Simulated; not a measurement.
# What HF and r²SCAN cost for C6H4FNO

C6H4FNO (SMILES O=Cc1cnccc1F) has 13 atoms, and is taken here as neutral and with spin multiplicity 1. A run at the r²SCAN-D4/def2-SVP level (146 basis functions) needed 5.4 s, on 2 threads of an Intel Xeon at 2.5 GHz (Skylake/Cascade Lake).

Neighbour distances include: C–F 1.34 Å, C–O 1.20 Å, C–N 1.32 Å, C–C 1.38 to 1.47 Å. Single points, run with an electronic-structure code. Each run used 2 threads of an Intel Xeon at 2.5 GHz (Skylake/Cascade Lake).
- r²SCAN-D4 (def2-SVP, 146 functions; no search from other starts): 5.4 s; energy −460.26075 hartree, HOMO–LUMO gap 3.19 eV
- HF (STO-3G, 49 functions): 1.1 s; energy −452.32059 hartree

No cost ratio is given, since the runs differ in settings.

The r²SCAN-D4/def2-SVP run was launched with `dft run input.yaml --threads 2 --pin off --max-ram 5220MiB --events-out events.jsonl --progress --plain --runs-dir runs`.

Times are wall-clock times, each measured once on a shared host, where other jobs can slow it. The times of the program are those of a development build of December 2026. Unless noted, its times include a search for a lower state from other starts. Results belong to these settings; their convergence is not shown here.
